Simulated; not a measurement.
# What HF and r²SCAN cost for C4H6Li

C4H6Li has 11 atoms, and is taken here with a charge of +1 and with spin multiplicity 1. A run at the r²SCAN-D4/def2-SVP level (95 basis functions) finished in 1.3 s, on 2 threads of an Arm Neoverse V2. Every run below took under ten seconds.

Neighbour distances: C–C 1.30 to 1.56 Å, Li–C 2.28 to 2.29 Å, C–H 1.08 to 1.09 Å. Single points, run with an electronic-structure code. Each run used 2 threads of an Arm Neoverse V2.

| Method | Basis | Energy (hartree) | Wall time | Notes |
| --- | --- | --- | --- | --- |
| r²SCAN-D4 | def2-SVP (95 functions) | −163.05803 | 1.3 s | no search from other starts |
| HF | STO-3G (31 functions) | −160.19249 | 0.10 s |  |

No ratio is drawn from the two times, since the runs differ in settings.

The r²SCAN-D4/def2-SVP run was launched with `dft run input.yaml --threads 2 --pin off --max-ram 4350MiB --events-out events.jsonl --progress --plain --runs-dir runs`.

Each time is the wall time of a single run on a host shared with other jobs, which makes it rough. The program was a development build of December 2026, and later builds may differ in speed. Unless noted, its times include a search for a lower state from other starts. The results hold for the settings shown, and need not be converged.
